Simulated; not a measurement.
The cost of calculations on AlBH5OF

AlBH5OF has 9 atoms, and is taken here as neutral and with spin multiplicity 1. A geometry optimisation at the PBE0-D4/6-31G* level (74 basis functions) took 61 s, on 1 thread of an Intel Xeon Platinum 8259CL (Cascade Lake).

Neighbour distances at the start include: Al–O 1.73 Å, B–F 1.33 Å, Al–H 1.59 to 1.60 Å, O–H 0.99 Å. No bond of normal length joins BH2F and AlH3O, which come within 1.87 Å. Geometry optimisation, computed with an electronic-structure code. Settings: 6-31G* (74 functions). PBE0-D4 took 61 s on 1 thread of an Intel Xeon Platinum 8259CL (Cascade Lake). Result: energy −445.11542 hartree, dipole 2.10 D.

Neighbour distances at the start include: Al–O 1.76 Å, B–F 1.33 Å, Al–H 1.59 to 1.60 Å, O–H 0.99 Å. No bond of normal length joins BH2F and AlH3O, which come within 2.13 Å. Geometry optimisation, run with an electronic-structure code. Settings: 6-31G* (74 functions). PBE took 13 s on 1 thread of an AMD EPYC 9R45 (Zen 5). Result: energy −445.05561 hartree, dipole 1.66 D.

The PBE0-D4 run was launched with:
    dft run input.yaml --threads 1 --pin off --max-ram 2048MiB --backend cpu --events-out ev --progress --plain --runs-dir out

Times are wall-clock times, each measured once on a shared host, where other jobs can slow it. The program was a development build of December 2026, and later builds may differ in speed. Unless noted, its times include a search for a lower state from other starts. The results hold for the settings shown, and need not be converged.
